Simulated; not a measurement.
# The cost of calculations on C4H4O2Zr

C4H4O2Zr has 11 atoms, and is taken here as neutral and with spin multiplicity 1. A run at the CCSD(T)/def2-SVP level (135 basis functions) needed 61 s, on 2 threads of an Arm Neoverse V1. Every run below took under five minutes.

Neighbour distances include: Zr–O 1.89 to 1.96 Å, Zr–C 2.19 Å, C–O 1.28 Å, C–C 1.21 to 1.23 Å. Single points, computed with an electronic-structure code. Settings: core potential. Hardware for each run: 2 threads of an Arm Neoverse V1.

| Method | Basis | Energy (hartree) | Correlation energy (hartree) | Wall time | Notes |
| --- | --- | --- | --- | --- | --- |
| MP2 | def2-TZVPP (298 functions) | −351.59299 | −1.41534 | 12 s | 6 frozen orbitals |
| CCSD(T) | def2-SVP (135 functions) | −350.98657 | −1.18277 | 61 s | 6 frozen orbitals |

No cost ratio is given, since the runs differ in settings.

The CCSD(T)/def2-SVP run was launched with `dft run input.yaml --threads 2 --pin off --max-ram 6090MiB --events-out events.jsonl --progress --plain --runs-dir runs`.

Times are wall-clock times, each measured once on a shared host, where other jobs can slow it. The times of the program are those of a development build of December 2026. Unless noted, its times include a search for a lower state from other starts. The results hold for the settings shown, and need not be converged.
